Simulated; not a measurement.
# What r²SCAN and CCSD(T) cost for C4H6FN

C4H6FN (SMILES C=CC=C(N)F) has 12 atoms, and is taken here as neutral and with spin multiplicity 1. A run at the CCSD(T)/def2-SVP level (114 basis functions) finished in 21 s, on 2 threads of an Arm Neoverse V2. Every run below took under a minute.

Neighbour distances include: C–F 1.34 Å, C–N 1.37 Å, C–C 1.35 to 1.45 Å, N–H 1.01 to 1.02 Å. Single points, run with an electronic-structure code. Each run used 2 threads of an Arm Neoverse V2.

| Method | Basis | Energy (hartree) | Correlation energy (hartree) | Wall time | Notes |
| --- | --- | --- | --- | --- | --- |
| MP2 | def2-TZVPP (270 functions) | −310.03595 | −1.09904 | 9.3 s | 6 frozen orbitals |
| CCSD(T) | def2-SVP (114 functions) | −309.53102 | −0.95585 | 21 s | 6 frozen orbitals |

No cost ratio is given, since the runs differ in settings.

Another geometry was used too. Neighbour distances include: C–F 1.35 Å, C–N 1.37 Å, C–C 1.33 to 1.44 Å, N–H 1.01 Å. Single point, run with an electronic-structure code. Settings: def2-SVP (114 functions); no search from other starts. r²SCAN-D4 took 2.3 s on 2 threads of an Arm Neoverse V2. Result: energy −310.19175 hartree, HOMO–LUMO gap 4.01 eV.

The CCSD(T)/def2-SVP run was launched with `dft run input.yaml --threads 2 --pin off --max-ram 5220MiB --events-out events.jsonl --progress --plain --runs-dir runs`.

Each time is the wall time of a single run on a shared host, where other jobs can slow it. The program was a development build of December 2026, and later builds may differ in speed. Unless noted, its times include a search for a lower state from other starts. The results hold for the settings shown, and need not be converged.
